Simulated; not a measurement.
# How long does CCSD(T) take for C5H6N2Se?

C5H6N2Se (SMILES Cc1nc[se]c1C=N) has 14 atoms, and is taken here as neutral and with spin multiplicity 1. A run at the CCSD(T)/def2-SVP level (160 basis functions) took 65 s, on 4 threads of an Arm Neoverse V1. Every run below took under five minutes.

Neighbour distances include: C–Se 1.86 to 1.87 Å, C–N 1.27 to 1.37 Å, C–C 1.38 to 1.50 Å, N–H 1.03 Å. Single points, computed with an electronic-structure code. Each one ran with 4 threads of an Arm Neoverse V1.

| Method | Basis | Energy (hartree) | Correlation energy (hartree) | Wall time | Notes |
| --- | --- | --- | --- | --- | --- |
| MP2 | def2-TZVPP (349 functions) | −2703.12293 | −1.47913 | 16 s | 16 frozen orbitals |
| CCSD(T) | def2-SVP (160 functions) | −2702.31777 | −1.31439 | 65 s | 16 frozen orbitals |

No cost ratio is given, since the runs differ in settings.

Another geometry was used too. Neighbour distances include: C–Se 1.87 to 1.89 Å, C–N 1.26 to 1.35 Å, C–C 1.38 to 1.49 Å, N–H 1.02 Å. Single point, run with an electronic-structure code. Settings: def2-SVP (160 functions); no search from other starts. r²SCAN-D4 took 2.5 s on 4 threads of an Arm Neoverse V1. Result: energy −2704.47809 hartree.

The CCSD(T)/def2-SVP run was launched with `dft run input.yaml --threads 4 --pin off --max-ram 7830MiB --events-out events.jsonl --progress --plain --runs-dir runs`.

Times are wall-clock times, each measured once on a host shared with other jobs, which makes it rough. The times of the program are those of a development build of December 2026. Unless noted, its times include a search for a lower state from other starts. Results belong to these settings; their convergence is not shown here.
